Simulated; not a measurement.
# What PBE and CCSD(T) cost for TiNH2F2

TiNH2F2 has 6 atoms, and is taken here as neutral and with spin multiplicity 2. A run at the CCSD(T)/def2-QZVPP level (324 basis functions) took 65 s, on one NVIDIA H100 GPU and 2 threads of an AMD EPYC 7R13 (Zen 3). Every run below took under five minutes.

Neighbour distances: Ti–F 1.76 Å, Ti–N 1.87 Å, N–H 1.02 Å. Single points, computed with an electronic-structure code. Settings: unrestricted.

| Method | Basis | Energy (hartree) | Correlation energy (hartree) | Wall time | Hardware | Notes |
| --- | --- | --- | --- | --- | --- | --- |
| PBE | def2-TZVP (150 functions) | −1104.92803 | – | 3.9 s | 2 threads, AMD EPYC 7R13 (Zen 3) |  |
| r²SCAN | def2-TZVP (150 functions) | −1105.25957 | – | 7.5 s | 2 threads, AMD EPYC 7R13 (Zen 3) |  |
| B3LYP | def2-TZVP (150 functions) | −1105.41642 | – | 4.7 s | 2 threads, AMD EPYC 7R13 (Zen 3) |  |
| PBE0 | def2-TZVP (150 functions) | −1104.93563 | – | 5.5 s | 2 threads, AMD EPYC 7R13 (Zen 3) |  |
| ωB97M-V | def2-TZVP (150 functions) | −1105.26128 | – | 31 s | 2 threads, AMD EPYC 7R13 (Zen 3) |  |
| B2PLYP | def2-TZVP (150 functions) | −1104.99480 | – | 12 s | 2 threads, AMD EPYC 7R13 (Zen 3) | 12 frozen orbitals |
| CCSD(T) | def2-TZVPP (185 functions) | −1104.08299 | −0.86900 | 15 s | 1 × NVIDIA H100 + 2 threads, AMD EPYC 7R13 (Zen 3) | 12 frozen orbitals |
| CCSD(T) | def2-QZVPP (324 functions) | −1104.17695 | −0.93521 | 65 s | 1 × NVIDIA H100 + 2 threads, AMD EPYC 7R13 (Zen 3) | 12 frozen orbitals |

No ratio to PBE/def2-TZVP is drawn for the higher levels, because of different hardware or settings or searches for a lower state.

Neighbour distances at the start: Ti–F 1.87 to 1.93 Å, Ti–N 2.00 Å, N–H 1.04 to 1.10 Å. Geometry optimisation, computed with an electronic-structure code. Settings: def2-SVP (83 functions); unrestricted. PBE0 took 37 s on one NVIDIA H100 GPU and 2 threads of an AMD EPYC 7R13 (Zen 3). Result: energy −1104.50564 hartree, dipole 2.49 D.

The CCSD(T)/def2-QZVPP run was launched with `dft run in.yaml --threads 2 --pin off --events-out ev --progress --plain --max-ram 34560MiB --backend cuda --devices 0, --max-vram 37GiB`.

Times are wall-clock times, each measured once on a shared host, where other jobs can slow it. Other jobs may have used the GPU too. The times of the program are those of a development build of December 2026. Unless noted, its times include a search for a lower state from other starts. The results hold for the settings shown, and need not be converged.
